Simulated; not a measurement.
# ScCo at 2 levels of theory: results, times and hardware

The system is a crystal of composition ScCo. A relaxation of cell and atoms at the r²SCAN level (4 atoms, 6×6×6 k mesh) needed 74 s, on 1 thread of a virtual AMD Turin (Zen 5). Every run below took under five minutes.

Starting cell: 4 atoms, space group Fd-3m, edges of 4.503 Å, angles of 60°, 16.14 Å³ per atom. Relaxations of cell and atoms, computed with an electronic-structure code. Further output: populations. Settings: a 6×6×6 k mesh; spin-polarised.
- PBE (plane waves to 420 eV with PAW): 29 s on 1 thread of an Arm Neoverse V1; relaxed volume 15.22 Å³/atom, no gap, net moment 2.45 μB
- r²SCAN (plane waves to 500 eV with PAW): 74 s on 1 thread of a virtual AMD Turin (Zen 5); relaxed volume 15.33 Å³/atom, no gap, net moment 2.83 μB

No ratio is drawn from the two times, since the runs differ in hardware and settings.

The r²SCAN run was launched with `dft run input.yaml --threads 1 --pin off --max-ram 3072MiB --backend cpu --events-out ev --progress --plain --runs-dir out`.

Times are wall-clock times, each measured once on a shared host, where other jobs can slow it. The times of the program are those of a development build of December 2026. Some runs may not have reached the lowest state. Results belong to these settings; their convergence is not shown here.
